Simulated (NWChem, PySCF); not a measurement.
C2H5NO at 2 levels of theory: results, times and hardware

C2H5NO (SMILES C=N.C=O) has 9 atoms, and is taken here as neutral and with spin multiplicity 1. A TDDFT calculation at the CAM-B3LYP/def2-SVPD level (123 basis functions) took 11 s in PySCF, on 1 thread of an Arm Neoverse V1.

Neighbour distances: C–O 1.20 Å, C–N 1.27 Å, N–H 1.02 Å, C–H 1.10 to 1.12 Å. No bond of normal length joins CH2O and CH3N, which come within 2.39 Å. TDDFT calculation with polarisability, run with PySCF 2.14.0 (with in-house routines). Settings: def2-SVPD (123 functions); density fitting. CAM-B3LYP (6 singlets and 2 triplets) took 11 s on 1 thread of an Arm Neoverse V1. Result: lowest singlet excitation 3.93 eV, HOMO–LUMO gap 8.88 eV.

Another geometry was used too. Neighbour distances: C–O 1.20 Å, C–N 1.26 Å, N–H 1.02 Å, C–H 1.09 to 1.11 Å. No bond of normal length joins CH3N and CH2O, which come within 2.50 Å. Single point, run with NWChem 7.3.0. Settings: def2-SVPD, B3LYP, on 1 thread of an Intel Xeon 6975P-C (Granite Rapids). Result: energy −208.98161 hartree.

The B3LYP run was launched with:
    nwchem c2h5no.nw > c2h5no.out

Each time is the wall time of a single run on a host shared with other jobs, which makes it rough. Results belong to these settings; their convergence is not shown here.
